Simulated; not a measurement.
# The cost of calculations on C9H8O2

C9H8O2 has 19 atoms, and is taken here with a charge of +1 and with spin multiplicity 2. A run at the B2PLYP/def2-TZVP level (389 basis functions) took 14 s, on one NVIDIA H100 GPU and 4 threads of an AMD EPYC 7R13 (Zen 3). Every run below took under a minute.

Neighbour distances: C–O 1.24 to 1.31 Å, C–C 1.38 to 1.47 Å, O–H 1.02 Å, C–H 1.08 to 1.10 Å. Single points with forces, run with an electronic-structure code. Hardware for each run: one NVIDIA H100 GPU and 4 threads of an AMD EPYC 7R13 (Zen 3).

| Method | Basis | Energy (hartree) | Wall time | Notes |
| --- | --- | --- | --- | --- |
| r²SCAN+rVV10 | def2-TZVPD (485 functions) | −497.71182 | 7.0 s | restricted open-shell; no search from other starts |
| B2PLYP | def2-TZVP (389 functions) | −497.68242 | 14 s | 11 frozen orbitals; unrestricted |

No ratio is drawn from the two times, since the runs differ in settings.

The B2PLYP/def2-TZVP run was launched with `dft run in.yaml --threads 4 --pin off --events-out ev --progress --plain --max-ram 66560MiB --backend cuda --devices 0, --max-vram 37GiB`.

Each time is the wall time of a single run on a shared host, where other jobs can slow it. Other jobs may have used the GPU too. The times of the program are those of a development build of December 2026. Unless noted, its times include a search for a lower state from other starts. The results hold for the settings shown, and need not be converged.
